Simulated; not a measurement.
# AlSiNH2F: results and run times by method

AlSiNH2F (SMILES N=[Si][AlH][F]) has 6 atoms, and is taken here as neutral and with spin multiplicity 2. A run at the r²SCAN-D4/def2-SVP level (74 basis functions) needed 6.6 s, on 1 thread of an Intel Xeon at 2.5 GHz (Skylake/Cascade Lake). Every run below took under ten seconds.

Neighbour distances include: Al–Si 2.42 Å, Al–F 1.66 Å, Si–N 1.61 Å, Al–H 1.57 Å. Single points, run with an electronic-structure code. Settings: unrestricted. Each run used 1 thread of an Intel Xeon at 2.5 GHz (Skylake/Cascade Lake).
- r²SCAN-D4 (def2-SVP, 74 functions; no search from other starts): 6.6 s; energy −687.30675 hartree
- HF (STO-3G, 30 functions): 3.0 s; energy −677.49392 hartree

No cost ratio is given, since the runs differ in settings. ⟨S²⟩ of the unrestricted determinant reaches 1.34, against 0.75 for a pure spin state.

The r²SCAN-D4/def2-SVP run was launched with `dft run input.yaml --threads 1 --pin off --max-ram 2610MiB --events-out events.jsonl --progress --plain --runs-dir runs`.

Times are wall-clock times, each measured once on a shared host, where other jobs can slow it. The program was a development build of December 2026, and later builds may differ in speed. Unless noted, its times include a search for a lower state from other starts. The results hold for the settings shown, and need not be converged.
